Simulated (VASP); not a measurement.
# Li12YAl3H24 at 2 levels of theory: results, times and hardware

The system is a supercell of composition Li12YAl3H24. A run at the r²SCAN level (40 atoms, 3×3×3 k mesh) needed 32 min in VASP, with 1 MPI rank on an Intel Xeon Platinum 8259CL (Cascade Lake).

Cell: 40 atoms, edges of 7.870 Å, angles of 61.7°, 8.94 Å³ per atom. Single points with forces and stress, run with VASP 6.6.1. Settings: a 3×3×3 k mesh; no spin polarisation.
- PBE (plane waves to 650 eV with PAW (Al, H, Li_sv, Y_sv)): 9.3 min with 1 MPI rank on an AMD EPYC 9R14 (Zen 4); gap 2.33 eV, pressure 1.8 GPa, largest force 0.029 eV/Å
- r²SCAN (plane waves to 520 eV with PAW (Al, H, Li_sv, Y_sv); also field gradients): 32 min with 1 MPI rank on an Intel Xeon Platinum 8259CL (Cascade Lake); gap 2.85 eV, largest force 0.122 eV/Å

No ratio is drawn from the two times, since the runs differ in hardware and settings. The time of r²SCAN includes a first step with PBE, which took 8.5 min.

Each step of the r²SCAN run was launched with `mpirun -np 1 vasp_std > vasp.out`.

Times are wall-clock times, each measured once on a shared host, where other jobs can slow it. Gaps lie between the cell's highest filled and lowest empty level on the k mesh. The results hold for the settings shown, and need not be converged.
